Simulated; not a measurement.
The cost of calculations on BNH3Cl3

BNH3Cl3 has 8 atoms, and is taken here with a charge of +1 and with spin multiplicity 2. A run at the PBE0-D4/def2-TZVP level (191 basis functions) needed 5.5 s, on 4 threads of an Arm Neoverse V1, building on an earlier run. Every run below took under ten seconds.

Neighbour distances: B–Cl 1.83 Å, B–N 1.62 Å, N–H 1.02 Å. Single points, run with an electronic-structure code. Settings: def2-TZVP (191 functions); unrestricted; no search from other starts; started from an earlier run. Each run used 4 threads of an Arm Neoverse V1.

Method     Energy (hartree)  Wall time
PBE-D4     −1461.22258       3.1 s
r²SCAN-D4  −1461.74368       8.0 s
PBE0-D4    −1461.32624       5.5 s

No ratio to PBE-D4 is drawn for r²SCAN-D4 or PBE0-D4, because of a start from an earlier run.

The PBE0-D4 run was launched with:
    dft run in.yaml --threads 4 --pin off --events-out ev --progress --plain --max-ram 3916MiB

Times are wall-clock times, each measured once on a shared host, where other jobs can slow it. The program was a development build of December 2026, and later builds may differ in speed. The results hold for the settings shown, and need not be converged.
